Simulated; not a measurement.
# The cost of calculations on Rb2S3

The system is a crystal of composition Rb2S3. A relaxation of cell and atoms at the r²SCAN+rVV10 level (10 atoms, 6×6×6 k mesh) needed 2.9 min, on 4 threads of an Arm Neoverse V1. Every run below took under five minutes.

Starting cell: 10 atoms, space group Fdd2, edges of 7.842, 9.409 and 11.793 Å, angles of 41.5°, 52.7° and 85.7°, 31.90 Å³ per atom. Relaxation of cell and atoms, computed with an electronic-structure code. Settings: plane waves to 500 eV with PAW; a 6×6×6 k mesh; no spin polarisation. r²SCAN+rVV10 took 2.9 min on 4 threads of an Arm Neoverse V1. Result: relaxed volume 31.99 Å³/atom, gap 1.86 eV.

Starting cell: 10 atoms, space group Fdd2, edges of 8.897, 7.430 and 11.000 Å, angles of 53.6°, 42.2° and 84.2°, 30.66 Å³ per atom. Relaxation of cell and atoms, computed with an electronic-structure code. Settings: plane waves to 420 eV with PAW; a 4×4×4 k mesh; no spin polarisation. PBEsol took 1.8 min on 4 threads of an Arm Neoverse V1. Result: relaxed volume 31.90 Å³/atom, gap 1.54 eV.

The r²SCAN+rVV10 run was launched with `dft run input.yaml --threads 4 --pin off --max-ram 4608MiB --backend cpu --events-out ev --progress --plain --runs-dir out`.

Each time is the wall time of a single run on a shared host, where other jobs can slow it. The program was a development build of December 2026, and later builds may differ in speed. Gaps are read on the k mesh, which can miss the band edges. Results belong to these settings; their convergence is not shown here.
